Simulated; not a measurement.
# The cost of calculations on AuSiH2OF

AuSiH2OF (SMILES O[SiH](F)[Au]) has 6 atoms, and is taken here as neutral and with spin multiplicity 1. A run at the CCSD(T)/def2-TZVP level (151 basis functions) finished in 18 s, on 2 threads of an Intel Xeon 6975P-C (Granite Rapids). Every run below took under a minute.

Neighbour distances include: Au–Si 2.28 Å, Si–F 1.63 Å, Si–O 1.65 Å, Si–H 1.49 Å. Single points, run with an electronic-structure code. Settings: core potential. Each one ran with 2 threads of an Intel Xeon 6975P-C (Granite Rapids).

| Method | Basis | Energy (hartree) | Correlation energy (hartree) | HOMO–LUMO gap (eV) | Dipole (D) | Wall time | Notes |
| --- | --- | --- | --- | --- | --- | --- | --- |
| PBE0 | def2-TZVPD (184 functions) | −601.43001 | – | 5.26 | 1.22 | 2.7 s | also forces |
| CCSD(T) | def2-TZVP (151 functions) | −600.46897 | −1.05298 | – | – | 18 s | 7 frozen orbitals |

No ratio is drawn from the two times, since the runs differ in settings.

The CCSD(T)/def2-TZVP run was launched with `dft run input.yaml --threads 2 --pin off --max-ram 4350MiB --events-out events.jsonl --progress --plain --runs-dir runs`.

Times are wall-clock times, each measured once on a host shared with other jobs, which makes it rough. The times of the program are those of a development build of December 2026. Unless noted, its times include a search for a lower state from other starts. The results hold for the settings shown, and need not be converged.
